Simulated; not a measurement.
# MgB107N108: results and run times by method

The system is a supercell of composition MgB107N108 with a charge of +1 per cell. A run at the HSE06 level (216 atoms, 1×1×1 shifted k mesh) needed 3.6 min, on one NVIDIA GB300 GPU and 8 threads of an Arm Neoverse V2. Every run below took under five minutes.

Cell: 216 atoms, edges of 10.817 Å, angles of 90°, 5.86 Å³ per atom. Single point with forces, populations and analysis of states, run with an electronic-structure code. Settings: plane waves to 420 eV with PAW; a 1×1×1 shifted k mesh; spin-polarised; symmetry off. HSE06 took 3.6 min on one NVIDIA GB300 GPU and 8 threads of an Arm Neoverse V2. Result: gap 0.63 eV, largest force 0.382 eV/Å, net moment 2.00 μB.

At one k point in this cell, the results of HSE06 may be off.

Starting cell: 216 atoms, edges of 10.817 Å, angles of 90°, 5.86 Å³ per atom. Its atoms' positions may differ from those above. Relaxation of the atoms, run with an electronic-structure code. Further output: populations. Settings: plane waves to 420 eV with PAW; a 1×1×1 shifted k mesh; spin-polarised; symmetry off. PBEsol took 29 s on one NVIDIA GB300 GPU and 8 threads of an Arm Neoverse V2. Result: gap 0.12 eV, net moment 2.00 μB.

The HSE06 run was launched with `dft run in.yaml --threads 8 --pin off --max-ram 118750MiB --runs-dir r --events-out ev --progress --plain --backend cuda --devices 0,`.

Each time is the wall time of a single run on a shared host, where other jobs can slow it. Other jobs may have used the GPU too. The program was a development build of December 2026, and later builds may differ in speed. With spin, its times can include a search for a lower state. Gaps lie between the cell's highest filled and lowest empty level on the k mesh. The results hold for the settings shown, and need not be converged.
